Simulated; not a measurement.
# Timings for SrZnS2: PBE, HSE06 and more

The system is a crystal of composition SrZnS2. A run at the HSE06 level (4 atoms, 4×4×4 k mesh) took 75 s, on 4 threads of an Arm Neoverse N1. Every run below took under five minutes.

Cell: 4 atoms, space group R-3m, edges of 6.762 Å, angles of 33.9°, 21.40 Å³ per atom. Single points with bands on a path, run with an electronic-structure code. Settings: no spin polarisation. Hardware for each run: 4 threads of an Arm Neoverse N1.
- PBE (plane waves to 420 eV with PAW; 6×6×6 mesh; also fields on a grid and Wannier functions): 6.8 s; gap 2.09 eV
- r²SCAN (plane waves to 500 eV with PAW; 6×6×6 mesh; also Wannier functions): 13 s; gap 2.72 eV
- HSE06 (plane waves to 420 eV with PAW; 4×4×4 mesh; also forces and stress): 75 s; gap 3.18 eV, pressure 0.0 GPa, largest force 0.042 eV/Å

No ratio to PBE is drawn for r²SCAN or HSE06, since the runs differ in settings.

The HSE06 run was launched with `dft run input.yaml --threads 4 --pin off --max-ram 3686MiB --backend cpu --events-out ev --progress --plain --runs-dir out`.

Each time is the wall time of a single run on a shared host, where other jobs can slow it. The program was a development build of December 2026, and later builds may differ in speed. Gaps are read on the k mesh, which can miss the band edges. The results hold for the settings shown, and need not be converged.
